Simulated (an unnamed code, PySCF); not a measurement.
The cost of calculations on C5HN3

C5HN3 (SMILES N#CC=C(C#N)C#N) has 9 atoms, and is taken here as neutral and with spin multiplicity 1. A run at the CCSD(T)/def2-TZVPP level (262 basis functions) finished in 4.8 min in the unnamed code, on 4 threads of an Arm Neoverse V1.

Neighbour distances: C–N 1.15 Å, C–C 1.35 to 1.43 Å, C–H 1.08 Å. Single points, computed with the unnamed code. Each run used 4 threads of an Arm Neoverse V1.

Method     Basis                       Energy (hartree)  Correlation energy (hartree)  HOMO–LUMO gap (eV)  Dipole (D)  Wall time  Notes
LDA        def2-TZVPP (262 functions)  −352.36647        –                             3.29                –           1.4 s
BLYP-D4    def2-TZVPP (262 functions)  −355.37753        –                             3.30                –           2.4 s
B97M-V     def2-TZVPP (262 functions)  −355.41705        –                             3.64                –           9.5 s
r²SCAN-D4  def2-TZVPP (262 functions)  −355.23122        –                             3.55                2.93        5.0 s      also forces
HSE06-D4   def2-TZVPP (262 functions)  −354.99356        –                             4.41                –           3.5 s
LC-ωPBE    def2-TZVPP (262 functions)  −355.14393        –                             9.82                –           2.7 s
PBE0-D4    def2-TZVPP (262 functions)  −355.01170        –                             5.17                –           3.3 s
B2PLYP     def2-TZVPP (262 functions)  −355.16558        –                             –                   –           7.5 s      8 frozen orbitals
MP2        def2-QZVPP (486 functions)  −354.73291        −1.38704                      –                   –           28 s       8 frozen orbitals
RPA@PBE    def2-TZVPP (262 functions)  −355.23283        −1.97743                      –                   –           6.0 s      8 frozen orbitals
CCSD(T)    def2-TZVPP (262 functions)  −354.70771        −1.37517                      –                   –           4.8 min    8 frozen orbitals

On like hardware and at like settings, B2PLYP/def2-TZVPP took about 5.4 times as long as LDA/def2-TZVPP, RPA@PBE/def2-TZVPP about 4.3 times and CCSD(T)/def2-TZVPP about 200 times. No ratio to LDA/def2-TZVPP is drawn for r²SCAN-D4/def2-TZVPP or MP2/def2-QZVPP, since the runs differ in settings.

Another geometry was used too. Neighbour distances: C–N 1.14 to 1.15 Å, C–C 1.41 to 1.42 Å, C–H 1.08 Å. No bond of normal length joins C2HN and C3N2, which come within 2.43 Å. The geometry need not be a minimum. Single points, computed with PySCF 2.14.0. Settings: 6-31G* (114 functions).

Method   Energy (hartree)  Correlation energy (hartree)  HOMO–LUMO gap (eV)  Dipole (D)  Notes
PBE      −354.65363        –                             0.54                3.01
r²SCAN   −354.85552        –                             0.60                3.17
PBE0     −354.61649        –                             1.66                3.32
B2PLYP   −354.72898        –                             –                   –           8 frozen orbitals
CCSD(T)  −354.13720        −1.26349                      –                   –           8 frozen orbitals

The CCSD(T)/def2-TZVPP run was launched with:
    dft run in.yaml --threads 4 --pin off --events-out ev --progress --plain --max-ram 10444MiB

Times are wall-clock times, each measured once on a host shared with other jobs, which makes it rough. The times of the unnamed code are those of a development build of December 2026. Unless noted, its times include a search for a lower state from other starts. The results hold for the settings shown, and need not be converged.
